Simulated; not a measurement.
# How long does r²SCAN take for Si3H2Cl?

Si3H2Cl (SMILES [Si]=[SiH][SiH]Cl) has 6 atoms, and is taken here as neutral and with spin multiplicity 2. A run at the r²SCAN-D4/def2-SVP level (82 basis functions) finished in 14 s, on 1 thread of an Intel Xeon at 2.5 GHz (Skylake/Cascade Lake).

Neighbour distances: Si–Cl 2.13 Å, Si–Si 2.21 to 2.28 Å, Si–H 1.49 Å. Single points, computed with an electronic-structure code. Settings: unrestricted. Each run used 1 thread of an Intel Xeon at 2.5 GHz (Skylake/Cascade Lake).

| Method | Basis | Energy (hartree) | Wall time | Notes |
| --- | --- | --- | --- | --- |
| r²SCAN-D4 | def2-SVP (82 functions) | −1329.25968 | 14 s | no search from other starts |
| HF | STO-3G (38 functions) | −1312.45030 | 15 s |  |

No ratio is drawn from the two times, since the runs differ in settings. ⟨S²⟩ of the unrestricted determinant reaches 1.53, against 0.75 for a pure spin state. A busy host probably lengthened the run of HF/STO-3G.

The r²SCAN-D4/def2-SVP run was launched with `dft run input.yaml --threads 1 --pin off --max-ram 2610MiB --events-out events.jsonl --progress --plain --runs-dir runs`.

Times are wall-clock times, each measured once on a host shared with other jobs, which makes it rough. The program was a development build of December 2026, and later builds may differ in speed. Unless noted, its times include a search for a lower state from other starts. The results hold for the settings shown, and need not be converged.
